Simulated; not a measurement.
AlBNH5O at 11 levels of theory: results, times and hardware

AlBNH5O (SMILES OB[NH][AlH2]) has 9 atoms, and is taken here as neutral and with spin multiplicity 1. A run at the CCSD(T)/def2-TZVPP level (205 basis functions) took 60 s, on 2 threads of an Arm Neoverse V2. Every run below took under five minutes.

Neighbour distances include: Al–N 1.79 Å, B–O 1.36 Å, B–N 1.43 Å, Al–H 1.58 to 1.59 Å. Single points, run with an electronic-structure code. Each run used 2 threads of an Arm Neoverse V2.

Method     Basis                       Energy (hartree)  Correlation energy (hartree)  HOMO–LUMO gap (eV)  Dipole (D)  Wall time  Notes
LDA        def2-TZVPP (205 functions)  −398.09249        –                             4.68                –           1.2 s
BLYP-D4    def2-TZVPP (205 functions)  −400.41636        –                             4.70                –           2.2 s
B97M-V     def2-TZVPP (205 functions)  −400.37329        –                             5.22                –           9.5 s
r²SCAN-D4  def2-TZVPP (205 functions)  −400.33370        –                             5.38                2.18        4.7 s      also forces
HSE06-D4   def2-TZVPP (205 functions)  −400.13615        –                             6.09                –           3.0 s
PBE0-D4    def2-TZVPP (205 functions)  −400.15085        –                             6.87                –           2.9 s
ωB97X-V    def2-TZVPP (205 functions)  −400.35735        –                             11.19               –           8.0 s
PBE-QIDH   def2-TZVPP (205 functions)  −400.03954        –                             –                   –           5.0 s      8 frozen orbitals
MP2        def2-QZVPP (391 functions)  −399.71532        −0.67980                      –                   –           18 s       8 frozen orbitals
RPA@PBE    def2-TZVPP (205 functions)  −400.02337        −1.05028                      –                   –           7.0 s      8 frozen orbitals
CCSD(T)    def2-TZVPP (205 functions)  −399.70722        −0.68688                      –                   –           60 s       8 frozen orbitals

On like hardware and at like settings, PBE-QIDH/def2-TZVPP took about 4.2 times as long as LDA/def2-TZVPP, RPA@PBE/def2-TZVPP about 5.8 times and CCSD(T)/def2-TZVPP about 50 times. No ratio to LDA/def2-TZVPP is drawn for r²SCAN-D4/def2-TZVPP or MP2/def2-QZVPP, since the runs differ in settings.

The CCSD(T)/def2-TZVPP run was launched with:
    dft run in.yaml --threads 2 --pin off --events-out ev --progress --plain --max-ram 4352MiB

Times are wall-clock times, each measured once on a host shared with other jobs, which makes it rough. The program was a development build of December 2026, and later builds may differ in speed. Unless noted, its times include a search for a lower state from other starts. The results hold for the settings shown, and need not be converged.
